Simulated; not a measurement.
# Timings for C3H8AlIn: r²SCAN, CCSD(T) and more

C3H8AlIn has 13 atoms, and is taken here as neutral and with spin multiplicity 1. A run at the CCSD(T)/def2-SVP level (126 basis functions) took 32 s, on 2 threads of an Arm Neoverse V1.

Neighbour distances include: In–Al 2.79 Å, Al–C 2.00 Å, C–C 1.36 to 1.50 Å, Al–H 1.59 to 1.70 Å. Single points, computed with an electronic-structure code. Settings: core potential. Each one ran with 2 threads of an Arm Neoverse V1.
- MP2 (def2-TZVPP, 297 functions; 12 frozen orbitals): 17 s; energy −550.31157 hartree, correlation energy −0.88307 hartree
- CCSD(T) (def2-SVP, 126 functions; 12 frozen orbitals): 32 s; energy −549.86858 hartree, correlation energy −0.65845 hartree

No ratio is drawn from the two times, since the runs differ in settings.

Another geometry was used too. Neighbour distances include: In–Al 2.85 Å, Al–C 2.06 Å, C–C 1.34 to 1.50 Å, Al–H 1.55 to 1.68 Å. Single point, computed with an electronic-structure code. Settings: def2-SVP (126 functions); no search from other starts; core potential. r²SCAN-D4 took 3.6 s on 2 threads of an Arm Neoverse V1. Result: energy −551.48215 hartree.

The CCSD(T)/def2-SVP run was launched with `dft run input.yaml --threads 2 --pin off --max-ram 4350MiB --events-out events.jsonl --progress --plain --runs-dir runs`.

Times are wall-clock times, each measured once on a host shared with other jobs, which makes it rough. The times of the program are those of a development build of December 2026. Unless noted, its times include a search for a lower state from other starts. The results hold for the settings shown, and need not be converged.
